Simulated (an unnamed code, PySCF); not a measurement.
# C2H10O2Si2 at 4 levels of theory: results, times and hardware

C2H10O2Si2 (SMILES CC[SiH](O)O[SiH3]) has 16 atoms, and is taken here as neutral and with spin multiplicity 1. A run at the CCSD(T)/def2-SVP level (142 basis functions) finished in 22 s in the unnamed code, on 4 threads of an Arm Neoverse V1.

Neighbour distances include: Si–O 1.66 to 1.67 Å, Si–C 1.86 Å, C–C 1.53 Å, Si–H 1.49 to 1.50 Å. Single points, run with the unnamed code. Each one ran with 4 threads of an Arm Neoverse V1.
- MP2 (def2-TZVPP, 348 functions; 14 frozen orbitals): 8.4 s; energy −810.51219 hartree, correlation energy −1.07722 hartree
- CCSD(T) (def2-SVP, 142 functions; 14 frozen orbitals): 22 s; energy −809.88388 hartree, correlation energy −0.94671 hartree

No ratio is drawn from the two times, since the runs differ in settings.

Another geometry was used too. Neighbour distances include: Si–O 1.62 to 1.63 Å, Si–C 1.89 Å, C–C 1.52 Å, Si–H 1.46 Å. NMR calculation with field gradients, run with PySCF 2.14.0 (with in-house routines). Settings: pcSseg-1 (166 functions); density fitting; PBE0. Result: mean C shielding 177.1 ppm, mean H shielding 29.02 ppm, HOMO–LUMO gap 8.34 eV.

Another geometry was used too. Neighbour distances include: Si–O 1.62 to 1.63 Å, Si–C 1.90 Å, C–C 1.53 Å, Si–H 1.45 to 1.46 Å. Single point, run with the unnamed code. Settings: def2-SVP (142 functions); no search from other starts. r²SCAN-D4 took 2.0 s on 4 threads of an Arm Neoverse V1. Result: energy −811.25048 hartree.

The CCSD(T)/def2-SVP run was launched with `dft run input.yaml --threads 4 --pin off --max-ram 7830MiB --events-out events.jsonl --progress --plain --runs-dir runs`.

Each time is the wall time of a single run on a host shared with other jobs, which makes it rough. The times of the unnamed code are those of a development build of December 2026. Unless noted, its times include a search for a lower state from other starts. The results hold for the settings shown, and need not be converged.
